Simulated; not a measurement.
# Timings for C4H17HfNO4Si: PBE, CCSD(T) and more

C4H17HfNO4Si has 28 atoms, and is taken here as neutral and with spin multiplicity 1. A run at the CCSD(T)/def2-TZVP level (444 basis functions) finished in 39 s, on one NVIDIA H100 GPU and 4 threads of an AMD EPYC 7R13 (Zen 3). Every run below took under a minute.

Neighbour distances include: Hf–Si 3.56 Å, Hf–O 1.94 to 1.99 Å, Hf–N 2.44 Å, Si–N 1.79 Å. Single points, run with an electronic-structure code. Settings: core potential. Each one ran with one NVIDIA H100 GPU and 4 threads of an AMD EPYC 7R13 (Zen 3).

| Method | Basis | Energy (hartree) | Dipole (D) | Wall time | Notes |
| --- | --- | --- | --- | --- | --- |
| LDA | def2-TZVPP | −850.89004 | 0.69 | 2.3 s | also forces |
| PBE-D4 | def2-TZVPP | −855.57342 | 0.81 | 2.4 s | also forces |
| B97M-V | def2-TZVPP | −856.14098 | 1.01 | 4.2 s | also forces |
| r²SCAN-D4 | def2-TZVPP | −856.02931 | 0.91 | 3.0 s | also forces |
| B3LYP-D4 | def2-TZVPP | −856.40022 | 0.92 | 2.6 s | also forces |
| PBE0-D4 | def2-TZVPP | −855.59619 | 0.96 | 2.8 s | also forces |
| ωB97M-V | def2-TZVPP | −855.99185 | 1.00 | 5.3 s | also forces |
| B2PLYP | def2-TZVPP | −855.69303 | – | 3.9 s |  |
| MP2 | def2-TZVPP | −854.51898 | – | 2.2 s |  |
| CCSD(T) | def2-TZVP (444 functions) | −854.59416 | – | 39 s |  |

No ratio to PBE-D4/def2-TZVPP is drawn for the higher levels, because of different settings or a GPU on a shared host.

Times are wall-clock times, each measured once on a shared host, where other jobs can slow it. Other jobs may have used the GPU too. The program was a development build of December 2026, and later builds may differ in speed. Unless noted, its times include a search for a lower state from other starts. Results belong to these settings; their convergence is not shown here.
